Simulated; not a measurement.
# Ga45Al19As64: results and run times by method

The system is a periodic cell of composition Ga45Al19As64. A run at the HSE06 level (128 atoms, 1×1×1 k mesh) took 3.0 min, on one NVIDIA GB300 GPU and 32 threads of an Arm Neoverse V2. Every run below took under five minutes.

Cell: 128 atoms, space group P1, edges of 16.019 Å, angles of 60°, 22.71 Å³ per atom. Single points with forces, populations and analysis of states, computed with an electronic-structure code. Settings: a 1×1×1 k mesh; no spin polarisation. Hardware for each run: one NVIDIA GB300 GPU and 32 threads of an Arm Neoverse V2.

| Method | Basis | Gap (eV) | Largest force (eV/Å) | Wall time |
| --- | --- | --- | --- | --- |
| PBE | PAW, 420 eV | 0.85 | 0.124 | 9.0 s |
| r²SCAN | PAW, 500 eV | 1.34 | 0.071 | 15 s |
| HSE06 | PAW, 420 eV | 1.78 | 0.090 | 3.0 min |

No ratio to PBE is drawn for r²SCAN or HSE06, because of different settings or a GPU on a shared host. The gap is 0.93 eV wider with HSE06 than with PBE.

The HSE06 run was launched with `dft run in.yaml --threads 32 --pin off --max-ram 171000MiB --runs-dir r --events-out ev --progress --plain --backend cuda --devices 0,`.

Times are wall-clock times, each measured once on a host shared with other jobs, which makes it rough. Other jobs may have used the GPU too. The program was a development build of December 2026, and later builds may differ in speed. Gaps are read on the k mesh, which can miss the band edges. The results hold for the settings shown, and need not be converged.
